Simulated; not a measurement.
# Timings for C2H3Sb: HF and r²SCAN

C2H3Sb (SMILES C#[C][SbH2]) has 6 atoms, and is taken here as neutral and with spin multiplicity 1. A run at the r²SCAN-D4/def2-SVP level (69 basis functions) finished in 0.78 s, on 1 thread of an Intel Xeon 6975P-C (Granite Rapids). Every run below took under ten seconds.

Neighbour distances: C–Sb 2.08 Å, C–C 1.20 Å, Sb–H 1.70 Å, C–H 1.05 Å. Single points, computed with an electronic-structure code. Hardware for each run: 1 thread of an Intel Xeon 6975P-C (Granite Rapids).
- r²SCAN-D4 (def2-SVP, 69 functions; no search from other starts; core potential): 0.78 s; energy −318.14445 hartree, HOMO–LUMO gap 5.57 eV
- HF (STO-3G, 40 functions): 0.22 s; energy −6327.81936 hartree

No ratio is drawn from the two times, since the runs differ in settings.

The r²SCAN-D4/def2-SVP run was launched with `dft run input.yaml --threads 1 --pin off --max-ram 2610MiB --events-out events.jsonl --progress --plain --runs-dir runs`.

Each time is the wall time of a single run on a host shared with other jobs, which makes it rough. The program was a development build of December 2026, and later builds may differ in speed. Unless noted, its times include a search for a lower state from other starts. Results belong to these settings; their convergence is not shown here.
